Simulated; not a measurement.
# The cost of calculations on Pb7SnTe8

The system is a periodic cell of composition Pb7SnTe8. A run at the HSE06 level (64 atoms, 1×1×1 shifted k mesh) took 2.5 min, on one NVIDIA H100 GPU and 4 threads of an AMD EPYC 7R13 (Zen 3). Every run below took under five minutes.

Cell: 64 atoms, space group P1, edges of 12.854 Å, angles of 90°, 33.18 Å³ per atom. Single point with forces, populations, fields on a grid and analysis of states, computed with an electronic-structure code. Settings: plane waves to 420 eV with PAW; a 1×1×1 shifted k mesh; no spin polarisation; symmetry off. HSE06 took 2.5 min on one NVIDIA H100 GPU and 4 threads of an AMD EPYC 7R13 (Zen 3). Result: largest force 0.016 eV/Å.

At one k point in this cell, the results of HSE06 may be off.

Starting cell: 64 atoms, space group P1, edges of 12.843 Å, angles of 90°, 33.10 Å³ per atom. Relaxation of the atoms and part of the cell, run with an electronic-structure code. Further output: populations. Settings: plane waves to 420 eV with PAW; a 1×1×1 shifted k mesh; no spin polarisation; symmetry off. PBEsol took 18 s on one NVIDIA H100 GPU and 4 threads of an AMD EPYC 7R13 (Zen 3). Result: relaxed volume 33.18 Å³/atom, gap 1.14 eV.

The HSE06 run was launched with `dft run in.yaml --threads 4 --pin off --max-ram 61750MiB --runs-dir r --events-out ev --progress --plain --backend cuda --devices 0, --max-vram 37GiB`.

Times are wall-clock times, each measured once on a host shared with other jobs, which makes it rough. Other jobs may have used the GPU too. The program was a development build of December 2026, and later builds may differ in speed. Gaps are read on the k mesh, which can miss the band edges. Results belong to these settings; their convergence is not shown here.
